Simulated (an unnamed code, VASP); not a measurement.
# What HSE06 cost for Si63Te

The system is a supercell of composition Si63Te with a charge of +1 per cell. A run at the HSE06 level (64 atoms, 1×1×1 shifted k mesh) took 59 s in the unnamed code, on one NVIDIA H100 GPU and 2 threads of an AMD EPYC 7R13 (Zen 3).

Cell: 64 atoms, edges of 10.866 Å, angles of 90°, 20.04 Å³ per atom. Single points with forces, populations and analysis of states, computed with the unnamed code. Settings: a 1×1×1 shifted k mesh; spin-polarised; symmetry off. Hardware for each run: one NVIDIA H100 GPU and 2 threads of an AMD EPYC 7R13 (Zen 3).

| Method | Basis | Gap (eV) | Largest force (eV/Å) | Net moment (μB) | Wall time |
| --- | --- | --- | --- | --- | --- |
| r²SCAN | PAW, 500 eV | 0.21 | 0.076 | 1.00 | 14 s |
| HSE06 | PAW, 420 eV | – | 0.116 | – | 59 s |

No ratio is drawn from the two times, since the runs differ in settings. At one k point in this cell, the results of HSE06 may be off.

Another structure of this composition, at the start: 64 atoms, edges of 10.888 Å, angles of 90°, 20.17 Å³ per atom. Relaxation of the atoms, run with the unnamed code. Settings: plane waves to 500 eV with PAW; a 2×2×2 shifted k mesh; no spin polarisation. r²SCAN took 3.3 min on 8 threads of an Intel Xeon Platinum 8375C (Ice Lake). Result: no gap.

Another structure of this composition: 64 atoms, edges of 10.939 Å, angles of 90°, 20.46 Å³ per atom. Single point with forces and stress, computed with VASP 6.6.1. Settings: plane waves to 400 eV with PAW (Si, Te); a 2×2×2 shifted k mesh; no spin polarisation; PBE. Result: no gap, largest force 0.010 eV/Å.

The HSE06 run was launched with `dft run in.yaml --threads 2 --pin off --max-ram 19000MiB --runs-dir r --events-out ev --progress --plain --backend cuda --devices 0, --max-vram 18GiB`.

Times are wall-clock times, each measured once on a shared host, where other jobs can slow it. Other jobs may have used the GPU too. The times of the unnamed code are those of a development build of December 2026. With spin, its times can include a search for a lower state. Gaps lie between the cell's highest filled and lowest empty level on the k mesh. The results hold for the settings shown, and need not be converged.
